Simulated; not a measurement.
# Pt3In7 at 2 levels of theory: results, times and hardware

The system is a crystal of composition Pt3In7. A relaxation of cell and atoms at the r²SCAN level (20 atoms, 5×5×5 k mesh) needed 88 s, on 6 threads of an Intel Xeon Platinum 8375C (Ice Lake).

Starting cell: 20 atoms, space group Im-3m, edges of 8.164 Å, angles of 109.5°, 20.95 Å³ per atom. Relaxations of cell and atoms, run with an electronic-structure code. Settings: no spin polarisation.

| Method | Basis | k mesh | Relaxed volume (Å³/atom) | Gap (eV) | Wall time | Hardware |
| --- | --- | --- | --- | --- | --- | --- |
| PBE | PAW, 420 eV | 4×4×4 | 22.18 | none | 6.7 min | 1 thread, Intel Xeon at 2.5 GHz (Skylake/Cascade Lake) |
| r²SCAN | PAW (an earlier set), 500 eV | 5×5×5 | 21.48 | none | 88 s | 6 threads, Intel Xeon Platinum 8375C (Ice Lake) |

No cost ratio is given, since the runs differ in hardware and settings.

The r²SCAN run was launched with `dft run input.yaml --threads 6 --pin off --max-ram 14336MiB --backend cpu --events-out ev --progress --plain --runs-dir out`.

Each time is the wall time of a single run on a host shared with other jobs, which makes it rough. The times of the program are those of a development build of December 2026. The results hold for the settings shown, and need not be converged.
